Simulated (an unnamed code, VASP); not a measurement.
How long does HSE06 take for K2ZrO3?

The system is a periodic cell of composition K2ZrO3. A run at the HSE06 level (24 atoms, 4×2×2 k mesh) needed 11 min in the unnamed code, on 6 threads of an Intel Xeon Platinum 8259CL (Cascade Lake).

Cell: 24 atoms, space group Pnma, edges of 5.883, 10.453 and 6.950 Å, angles of 90°, 17.81 Å³ per atom. Single points with forces, stress, DOS, Bader charges, populations and fields on a grid, computed with the unnamed code. Settings: no spin polarisation. Each run used 6 threads of an Intel Xeon Platinum 8259CL (Cascade Lake).

Method  Basis                         k mesh  Gap (eV)  Pressure (GPa)  Largest force (eV/Å)  Wall time  Notes
r²SCAN  PAW (an earlier set), 500 eV  6×4×4   4.38      0.0             0.002                 2.9 min    also bands on a path
HSE06   PAW (an earlier set), 420 eV  4×2×2   5.29      −0.3            0.350                 11 min     also bands on a path
PBE0    PAW (an earlier set), 420 eV  4×2×2   6.02      −0.4            0.343                 4.1 min

No ratio to r²SCAN is drawn for HSE06 or PBE0, since the runs differ in settings.

Starting cell: 24 atoms, space group Pnma, edges of 5.930, 10.480 and 7.030 Å, angles of 90°, 18.20 Å³ per atom. Relaxation of cell and atoms, computed with the unnamed code. Settings: plane waves to 500 eV with PAW (an earlier set); a 4×4×4 k mesh; no spin polarisation. r²SCAN took 6.2 min on 6 threads of an Intel Xeon Platinum 8259CL (Cascade Lake). Result: relaxed volume 17.81 Å³/atom, gap 4.38 eV.

Cell: 24 atoms, space group Pnma, edges of 5.930, 10.480 and 7.030 Å, angles of 90°, 18.20 Å³ per atom. Single point with forces, stress and field gradients, computed with VASP 6.6.1. Settings: plane waves to 580 eV with PAW (K_sv, O, Zr_sv); a 4×3×4 k mesh; no spin polarisation. r²SCAN result: gap 4.30 eV, pressure −1.4 GPa, largest force 0.137 eV/Å.

The HSE06 run was launched with:
    dft run input.yaml --threads 6 --pin off --max-ram 14336MiB --backend cpu --events-out ev --progress --plain --runs-dir out

Times are wall-clock times, each measured once on a shared host, where other jobs can slow it. The times of the unnamed code are those of a development build of December 2026. Gaps are read on the k mesh, which can miss the band edges. The results hold for the settings shown, and need not be converged.
